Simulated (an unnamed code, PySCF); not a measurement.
# The cost of calculations on C4H5F3OS

C4H5F3OS (SMILES O=C(CCS)C(F)(F)F) has 14 atoms, and is taken here as neutral and with spin multiplicity 1. A run at the CCSD(T)/def2-SVP level (155 basis functions) needed 67 s in the unnamed code, on 4 threads of an Arm Neoverse V1.

Neighbour distances include: C–S 1.82 Å, C–F 1.33 to 1.34 Å, C–O 1.19 Å, C–C 1.50 to 1.56 Å. NMR calculations with field gradients, computed with PySCF 2.14.0 (with in-house routines). Settings: density fitting.

| Method | Basis | Mean C shielding (ppm) | Mean H shielding (ppm) | HOMO–LUMO gap (eV) | Notes |
| --- | --- | --- | --- | --- | --- |
| OLYP | 6-31G (95 functions) | 101.6 | 30.53 | 3.01 | also a triplet excitation |
| B97-2 | pcSseg-1 (185 functions) | 88.5 | 29.24 | 5.10 |  |
| PBE0 | pcSseg-1 (185 functions) | 88.0 | 29.13 | 5.44 |  |

No ratio to OLYP/6-31G is drawn for B97-2/pcSseg-1 or PBE0/pcSseg-1, since the runs differ in hardware or settings.

Another geometry was used too. Neighbour distances include: C–S 1.83 Å, C–F 1.32 to 1.35 Å, C–O 1.20 Å, C–C 1.51 to 1.55 Å. Single points, computed with the unnamed code. Hardware for each run: 4 threads of an Arm Neoverse V1.

| Method | Basis | Energy (hartree) | Correlation energy (hartree) | Wall time | Notes |
| --- | --- | --- | --- | --- | --- |
| MP2 | def2-TZVPP (360 functions) | −927.12654 | −1.79722 | 12 s | 13 frozen orbitals |
| CCSD(T) | def2-SVP (155 functions) | −926.04361 | −1.49082 | 67 s | 13 frozen orbitals |

No cost ratio is given, since the runs differ in settings.

Another geometry was used too. Neighbour distances include: C–S 1.83 Å, C–F 1.33 to 1.34 Å, C–O 1.20 Å, C–C 1.50 to 1.56 Å. Single point, run with the unnamed code. Settings: def2-SVP (155 functions); no search from other starts. r²SCAN-D4 took 2.5 s on 4 threads of an Arm Neoverse V1. Result: energy −927.57766 hartree.

The CCSD(T)/def2-SVP run was launched with `dft run input.yaml --threads 4 --pin off --max-ram 7830MiB --events-out events.jsonl --progress --plain --runs-dir runs`.

Each time is the wall time of a single run on a host shared with other jobs, which makes it rough. The unnamed code was a development build of December 2026, and later builds may differ in speed. Unless noted, its times include a search for a lower state from other starts. Results belong to these settings; their convergence is not shown here.
